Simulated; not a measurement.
# Timings for MgSn23O48: PBE, HSE06 and more

The system is a supercell of composition MgSn23O48 with a charge of −1 per cell. A run at the HSE06 level (72 atoms, 1×1×1 k mesh) needed 59 s, on one NVIDIA H100 GPU and 4 threads of an AMD EPYC 7R13 (Zen 3). Every run below took under five minutes.

Cell: 72 atoms, edges of 9.538, 9.538 and 9.636 Å, angles of 90°, 12.18 Å³ per atom. Single points with forces, populations and analysis of states, run with an electronic-structure code. Settings: spin-polarised. Each one ran with one NVIDIA H100 GPU and 4 threads of an AMD EPYC 7R13 (Zen 3).
- PBE (plane waves to 420 eV with PAW; 1×1×1 shifted mesh; symmetry off): 7.5 s; gap 0.17 eV, largest force 0.208 eV/Å, net moment 1.00 μB
- PBEsol (plane waves to 420 eV with PAW; 1×1×1 mesh): 7.3 s; gap 0.13 eV, largest force 0.171 eV/Å, net moment 1.00 μB
- r²SCAN (plane waves to 500 eV with PAW; 1×1×1 shifted mesh; symmetry off): 12 s; gap 0.25 eV, largest force 0.108 eV/Å, net moment 1.00 μB
- HSE06 (plane waves to 420 eV with PAW; 1×1×1 mesh): 59 s; gap 0.65 eV, largest force 0.198 eV/Å, net moment 1.00 μB

No ratio to PBE is drawn for r²SCAN or HSE06, since the runs differ in settings. The gap is 0.52 eV wider with HSE06 than with PBEsol.

Starting cell: 72 atoms, edges of 9.538, 9.538 and 9.636 Å, angles of 90°, 12.18 Å³ per atom. Its atoms' positions may differ from those above. Relaxation of the atoms, computed with an electronic-structure code. Further output: populations and analysis of states. Settings: plane waves to 420 eV with PAW; a 1×1×1 shifted k mesh; spin-polarised; symmetry off. HSE06 took 2.4 min on one NVIDIA GB200 GPU and 8 threads of an Arm Neoverse V2. Result: gap 1.78 eV, net moment 1.00 μB.

The HSE06 (single point) run was launched with `dft run in.yaml --threads 4 --pin off --max-ram 42750MiB --runs-dir r --events-out ev --progress --plain --backend cuda --devices 0, --max-vram 37GiB`.

Each time is the wall time of a single run on a host shared with other jobs, which makes it rough. Other jobs may have used the GPU too. The program was a development build of December 2026, and later builds may differ in speed. With spin, its times can include a search for a lower state. Gaps lie between the cell's highest filled and lowest empty level on the k mesh. Results belong to these settings; their convergence is not shown here.
